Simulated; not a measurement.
# The cost of calculations on CH4NNaSi

CH4NNaSi (SMILES [Na][SiH]1CN1) has 8 atoms, and is taken here as neutral and with spin multiplicity 1. A run at the r²SCAN-D4/def2-SVP level (81 basis functions) took 1.7 s, on 2 threads of an Arm Neoverse V1.

Neighbour distances include: Na–Si 2.72 Å, Si–N 1.76 Å, Si–C 1.88 Å, C–N 1.46 Å. Single points, run with an electronic-structure code. Each run used 2 threads of an Arm Neoverse V1.

| Method | Basis | Energy (hartree) | Wall time | Notes |
| --- | --- | --- | --- | --- |
| r²SCAN-D4 | def2-SVP (81 functions) | −546.66493 | 1.7 s | no search from other starts |
| HF | STO-3G (32 functions) | −538.84551 | 0.12 s |  |

No ratio is drawn from the two times, since the runs differ in settings.

The r²SCAN-D4/def2-SVP run was launched with `dft run input.yaml --threads 2 --pin off --max-ram 4350MiB --events-out events.jsonl --progress --plain --runs-dir runs`.

Each time is the wall time of a single run on a host shared with other jobs, which makes it rough. The program was a development build of December 2026, and later builds may differ in speed. Unless noted, its times include a search for a lower state from other starts. Results belong to these settings; their convergence is not shown here.
